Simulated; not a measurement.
# GeSb2: results and run times by method

GeSb2 has 3 atoms, and is taken here as neutral and with spin multiplicity 3, which need not be its ground state. A run at the RPA@PBE/def2-TZVP level (148 basis functions) finished in 7.5 s, on 2 threads of an Arm Neoverse V2, building on an earlier run. Every run below took under a minute.

Neighbour distances: Sb–Sb 2.74 Å, Ge–Sb 2.69 Å. Single points, run with an electronic-structure code. Settings: def2-TZVP (148 functions); unrestricted; no search from other starts; core potential; started from an earlier run. Each run used 2 threads of an Arm Neoverse V2.

| Method | Energy (hartree) | Correlation energy (hartree) | Wall time | Notes |
| --- | --- | --- | --- | --- |
| LDA | −2553.65197 | – | 2.1 s |  |
| PBE-D4 | −2557.21801 | – | 6.0 s |  |
| r²SCAN-D4 | −2557.70500 | – | 21 s |  |
| HF | −2553.91010 | – | 21 s |  |
| HSE06-D4 | −2557.27920 | – | 9.0 s |  |
| PBE0-D4 | −2557.28074 | – | 9.5 s |  |
| r²SCANh-D4 | −2557.67125 | – | 24 s |  |
| B2PLYP | −2556.73876 | – | 15 s | 17 frozen orbitals |
| MP2 | −2554.77254 | −0.86244 | 19 s | 17 frozen orbitals |
| RPA@PBE | −2555.06908 | −1.22158 | 7.5 s | 17 frozen orbitals |

No ratio to PBE-D4 is drawn for the higher levels, because of a start from an earlier run. ⟨S²⟩ of the unrestricted determinant reaches 2.38, against 2.00 for a pure spin state.

The RPA@PBE run was launched with `dft run in.yaml --threads 2 --pin off --events-out ev --progress --plain --max-ram 4352MiB`.

Times are wall-clock times, each measured once on a shared host, where other jobs can slow it. The program was a development build of December 2026, and later builds may differ in speed. Results belong to these settings; their convergence is not shown here.
